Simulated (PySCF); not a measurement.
# How long does PBE0 take for C7H12GeN2?

C7H12GeN2 (SMILES CC(C)c1cn[c]([GeH3])cn1) has 22 atoms, and is taken here as neutral and with spin multiplicity 1. An NMR calculation at the PBE0/6-31G* level (182 basis functions) needed 36 s in PySCF, on 1 thread of an Arm Neoverse V1. Every run below took under five minutes.

Neighbour distances include: Ge–C 1.95 Å, C–N 1.32 to 1.33 Å, C–C 1.39 to 1.53 Å, Ge–H 1.49 Å. NMR calculations, run with PySCF 2.14.0 (with in-house routines). Settings: 6-31G* (182 functions); density fitting. Hardware for each run: 1 thread of an Arm Neoverse V1.
- LC-ωPBE: 75 s; mean C shielding 103.2 ppm, mean H shielding 28.97 ppm, HOMO–LUMO gap 10.55 eV
- PBE0: 36 s; mean C shielding 100.2 ppm, mean H shielding 28.91 ppm, HOMO–LUMO gap 5.62 eV

Each time is the wall time of a single run on a host shared with other jobs, which makes it rough. Results belong to these settings; their convergence is not shown here.
